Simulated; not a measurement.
BSiHCl2 at 6 levels of theory: results, times and hardware

BSiHCl2 has 5 atoms, and is taken here as neutral and with spin multiplicity 1. A run at the CCSD(T)/def2-TZVPP level (171 basis functions) needed 24 s, on 2 threads of an Intel Xeon Platinum 8488C (Sapphire Rapids). Every run below took under a minute.

Neighbour distances: Si–Cl 2.18 to 2.62 Å, B–Cl 2.10 Å, B–Si 2.14 Å, Cl–H 1.28 Å. Single points, run with an electronic-structure code. Settings: def2-TZVPP (171 functions). Each one ran with 2 threads of an Intel Xeon Platinum 8488C (Sapphire Rapids).

Method     Energy (hartree)  Correlation energy (hartree)  HOMO–LUMO gap (eV)  Wall time  Notes
PBE-D4     −1234.68655       –                             –                   1.6 s
r²SCAN-D4  −1235.12990       –                             –                   2.8 s
B3LYP-D4   −1235.29915       –                             –                   2.0 s
PBE0-D4    −1234.78199       –                             2.47                2.1 s
ωB97M-V    −1235.16782       –                             –                   6.0 s
CCSD(T)    −1233.74774       −0.66783                      –                   24 s       16 frozen orbitals

On like hardware and at like settings, r²SCAN-D4 took about 1.7 times as long as PBE-D4, ωB97M-V about 3.8 times and CCSD(T) about 15 times.

The CCSD(T) run was launched with:
    dft run in.yaml --threads 2 --pin off --events-out ev --progress --plain --max-ram 4352MiB

Times are wall-clock times, each measured once on a host shared with other jobs, which makes it rough. The program was a development build of December 2026, and later builds may differ in speed. Unless noted, its times include a search for a lower state from other starts. Results belong to these settings; their convergence is not shown here.
